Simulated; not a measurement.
# The cost of calculations on C4H8

C4H8 (SMILES C=C.C=C) has 12 atoms, and is taken here as neutral and with spin multiplicity 1. A run at the CCSD(T)/def2-TZVPPD level (284 basis functions) finished in 2.8 min, on 4 threads of an Arm Neoverse V1. Every run below took under five minutes.

Neighbour distances: C–C 1.32 Å, C–H 1.08 Å. No bond of normal length joins C2H4 and C2H4, which come within 2.81 Å. Single points, computed with an electronic-structure code. Each one ran with 4 threads of an Arm Neoverse V1.

| Method | Basis | Energy (hartree) | Correlation energy (hartree) | HOMO–LUMO gap (eV) | Wall time | Notes |
| --- | --- | --- | --- | --- | --- | --- |
| BLYP-D4 | def2-TZVPPD (284 functions) | −157.16565 | – | – | 2.2 s |  |
| PBE-D4 | def2-TZVPPD (284 functions) | −157.00976 | – | – | 1.8 s |  |
| B97M-V | def2-TZVPPD (284 functions) | −157.23640 | – | – | 8.5 s |  |
| r²SCAN-D4 | def2-TZVPPD (284 functions) | −157.12777 | – | – | 3.5 s |  |
| HF | STO-3G (28 functions) | −154.14647 | – | – | 0.10 s |  |
| B3LYP-D4 | def2-TZVPPD (284 functions) | −157.25901 | – | – | 2.6 s |  |
| PBE0-D4 | def2-TZVPPD (284 functions) | −157.03260 | – | 7.77 | 2.5 s |  |
| ωB97M-V | def2-TZVPPD (284 functions) | −157.13823 | – | – | 8.5 s |  |
| B2PLYP | def2-TZVPPD (284 functions) | −157.08324 | – | – | 5.5 s | 4 frozen orbitals |
| MP2 | def2-QZVPPD (516 functions) | −156.85345 | −0.71395 | – | 34 s | 4 frozen orbitals |
| CCSD(T) | def2-TZVPPD (284 functions) | −156.88462 | −0.75239 | – | 2.8 min | 4 frozen orbitals |

At the same numerical settings on the same kind of machine, ωB97M-V/def2-TZVPPD took about 4.7 times as long as PBE-D4/def2-TZVPPD, B2PLYP/def2-TZVPPD about 3.1 times and CCSD(T)/def2-TZVPPD about 92 times. No ratio to PBE-D4/def2-TZVPPD is drawn for MP2/def2-QZVPPD, since the runs differ in settings.

Neighbour distances at the start: C–C 1.34 Å, C–H 1.10 Å. No bond of normal length joins C2H4 and C2H4, which come within 2.81 Å. Geometry optimisations, run with an electronic-structure code.

| Method | Basis | Energy (hartree) | Dipole (D) | Wall time | Hardware |
| --- | --- | --- | --- | --- | --- |
| PBE-D4 | def2-SVP (96 functions) | −156.83034 | 0.00 | 92 s | 4 threads, Intel Xeon at 2.5 GHz (Skylake/Cascade Lake) |
| r²SCAN-D4 | def2-TZVPP (236 functions) | −157.12764 | 0.08 | 77 s | 4 threads, Intel Xeon 6975P-C (Granite Rapids) |
| B3LYP-D4 | def2-TZVPP (236 functions) | −157.25905 | 0.00 | 97 s | 4 threads, Intel Xeon 6975P-C (Granite Rapids) |

No ratio to PBE-D4/def2-SVP is drawn for r²SCAN-D4/def2-TZVPP or B3LYP-D4/def2-TZVPP, since the runs differ in hardware and settings.

The CCSD(T)/def2-TZVPPD run was launched with `dft run in.yaml --threads 4 --pin off --events-out ev --progress --plain --max-ram 9574MiB`.

Each time is the wall time of a single run on a shared host, where other jobs can slow it. The times of the program are those of a development build of December 2026. Unless noted, its times include a search for a lower state from other starts. The results hold for the settings shown, and need not be converged.
